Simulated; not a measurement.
# The cost of calculations on NaBF4

The system is a crystal of composition NaBF4. A relaxation of cell and atoms at the r²SCAN+rVV10 level (6 atoms, 8×8×4 k mesh) took 49 s, on 2 threads of an Intel Xeon at 2.5 GHz (Skylake/Cascade Lake). Every run below took under ten minutes.

Starting cell: 6 atoms, space group P4/mmm, edges of 3.179, 3.179 and 5.349 Å, angles of 90°, 9.01 Å³ per atom. Relaxation of cell and atoms, run with an electronic-structure code. Settings: plane waves to 500 eV with PAW; an 8×8×4 k mesh; no spin polarisation. r²SCAN+rVV10 took 49 s on 2 threads of an Intel Xeon at 2.5 GHz (Skylake/Cascade Lake). Result: relaxed volume 8.84 Å³/atom, gap 2.32 eV.

Starting cell: 6 atoms, space group P1, edges of 3.180, 3.210 and 5.292 Å, angles of 91.4°, 89.3° and 91°, 9.00 Å³ per atom. Relaxation of cell and atoms, run with an electronic-structure code. Settings: plane waves to 420 eV with PAW; a 6×6×4 k mesh; no spin polarisation. PBEsol took 5.7 min on 2 threads of an Intel Xeon at 2.5 GHz (Skylake/Cascade Lake). Result: relaxed volume 12.11 Å³/atom, gap 7.62 eV.

The r²SCAN+rVV10 run was launched with `dft run input.yaml --threads 2 --pin off --max-ram 2211MiB --backend cpu --events-out ev --progress --plain --runs-dir out`.

Times are wall-clock times, each measured once on a shared host, where other jobs can slow it. The times of the program are those of a development build of December 2026. Gaps are read on the k mesh, which can miss the band edges. Results belong to these settings; their convergence is not shown here.
